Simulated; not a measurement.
# What r²SCAN and HSE06 cost for KBr

The system is a periodic cell of composition KBr. A run at the HSE06 level (128 atoms, 1×1×1 k mesh) needed 3.3 min, on one NVIDIA GB300 GPU and 8 threads of an Arm Neoverse V2. Every run below took under five minutes.

Cell: 128 atoms, space group Fm-3m, edges of 18.526 Å, angles of 60°, 35.13 Å³ per atom. Single points with forces, populations and analysis of states, run with an electronic-structure code. Settings: a 1×1×1 k mesh; no spin polarisation. Each run used one NVIDIA GB300 GPU and 8 threads of an Arm Neoverse V2.

| Method | Basis | Gap (eV) | Wall time |
| --- | --- | --- | --- |
| r²SCAN | PAW, 500 eV | 5.14 | 19 s |
| HSE06 | PAW, 420 eV | 5.67 | 3.3 min |

No ratio is drawn from the two times, since the runs differ in settings.

Times are wall-clock times, each measured once on a shared host, where other jobs can slow it. Other jobs may have used the GPU too. The program was a development build of December 2026, and later builds may differ in speed. Gaps are read on the k mesh, which can miss the band edges. The results hold for the settings shown, and need not be converged.
